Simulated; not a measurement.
# What PBEsol and HSE06 cost for Ge5Si3O16

The system is a periodic cell of composition Ge5Si3O16. A run at the HSE06 level (72 atoms, 1×1×1 shifted k mesh) took 59 s, on one NVIDIA H100 GPU and 2 threads of an AMD EPYC 7R13 (Zen 3).

Cell: 72 atoms, space group P1, edges of 9.953, 9.964 and 11.145 Å, angles of 90°, 90° and 120°, 13.29 Å³ per atom. Single point with forces, populations, fields on a grid and analysis of states, computed with an electronic-structure code. Settings: plane waves to 420 eV with PAW; a 1×1×1 shifted k mesh; no spin polarisation; symmetry off. HSE06 took 59 s on one NVIDIA H100 GPU and 2 threads of an AMD EPYC 7R13 (Zen 3). Result: gap 6.61 eV, largest force 0.440 eV/Å.

Starting cell: 72 atoms, space group P1, edges of 9.951, 9.951 and 11.191 Å, angles of 90°, 90° and 120°, 13.33 Å³ per atom. Relaxation of the atoms and part of the cell, run with an electronic-structure code. Further output: populations and fields on a grid. Settings: plane waves to 420 eV with PAW; a 1×1×1 shifted k mesh; no spin polarisation; symmetry off. PBEsol took 33 s on one NVIDIA H100 GPU and 2 threads of an AMD EPYC 7R13 (Zen 3). Result: relaxed volume 13.29 Å³/atom, gap 4.60 eV.

The HSE06 run was launched with `dft run in.yaml --threads 2 --pin off --max-ram 30400MiB --runs-dir r --events-out ev --progress --plain --backend cuda --devices 0, --max-vram 18GiB`.

Times are wall-clock times, each measured once on a shared host, where other jobs can slow it. Other jobs may have used the GPU too. The program was a development build of December 2026, and later builds may differ in speed. Gaps are read on the k mesh, which can miss the band edges. The 1×1×1 mesh is coarse, and a denser one would cost more. The results hold for the settings shown, and need not be converged.
